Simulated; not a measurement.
# How long does r²SCAN take for Ge2Cl?

The system is a crystal of composition Ge2Cl. A run at the r²SCAN level (6 atoms, 12×12×4 k mesh) needed 99 s, on 1 thread of an Intel Xeon at 2.5 GHz (Skylake/Cascade Lake). Every run below took under ten minutes.

Cell: 6 atoms, space group P-3m1, edges of 4.127, 4.127 and 11.793 Å, angles of 90°, 90° and 120°, 28.99 Å³ per atom. Single points with forces and stress, run with an electronic-structure code. Settings: a 12×12×4 k mesh; no spin polarisation. Each one ran with 1 thread of an Intel Xeon at 2.5 GHz (Skylake/Cascade Lake).

| Method | Basis | Gap (eV) | Pressure (GPa) | Largest force (eV/Å) | Wall time | Notes |
| --- | --- | --- | --- | --- | --- | --- |
| PBE | PAW, 420 eV | none | 0.0 | 0.001 | 5.7 min | also bands on a path, DOS, Bader charges, populations and fields on a grid |
| r²SCAN | PAW, 500 eV | 0.34 | −2.1 | 0.322 | 99 s |  |

No ratio is drawn from the two times, since the runs differ in settings.

The r²SCAN run was launched with `dft run input.yaml --threads 1 --pin off --max-ram 2560MiB --backend cpu --events-out ev --progress --plain --runs-dir out`.

Each time is the wall time of a single run on a host shared with other jobs, which makes it rough. The times of the program are those of a development build of December 2026. Gaps are read on the k mesh, which can miss the band edges. Results belong to these settings; their convergence is not shown here.
